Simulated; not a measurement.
# How long does MP2 take for W2Si8?

W2Si8 has 10 atoms, and is taken here as neutral and with spin multiplicity 3, which need not be its ground state. A run at the MP2/def2-SVP level (208 basis functions) took 46 s, on 4 threads of an Arm Neoverse V2, building on an earlier run. Every run below took under five minutes.

Neighbour distances: W–W 2.37 Å, W–Si 2.46 to 2.91 Å, Si–Si 2.32 to 2.66 Å. Single points, computed with an electronic-structure code. Settings: unrestricted; no search from other starts; core potential; started from an earlier run. Each run used 4 threads of an Arm Neoverse V2.

| Method | Basis | Energy (hartree) | Correlation energy (hartree) | Wall time | Notes |
| --- | --- | --- | --- | --- | --- |
| PBE-D4 | def2-TZVP (376 functions) | −2449.24920 | – | 29 s |  |
| r²SCAN-D4 | def2-TZVP (376 functions) | −2450.12311 | – | 77 s |  |
| B3LYP-D4 | def2-TZVP (376 functions) | −2450.39758 | – | 88 s |  |
| PBE0-D4 | def2-TZVP (376 functions) | −2449.28953 | – | 88 s |  |
| MP2 | def2-SVP (208 functions) | −2444.78212 | −1.55953 | 46 s | 40 frozen orbitals |

No ratio to PBE-D4/def2-TZVP is drawn for the higher levels, because of different settings or a start from an earlier run. ⟨S²⟩ of the unrestricted determinant reaches 4.05, against 2.00 for a pure spin state.

The MP2/def2-SVP run was launched with `dft run in.yaml --threads 4 --pin off --events-out ev --progress --plain --max-ram 6963MiB`.

Each time is the wall time of a single run on a host shared with other jobs, which makes it rough. The times of the program are those of a development build of December 2026. Results belong to these settings; their convergence is not shown here.
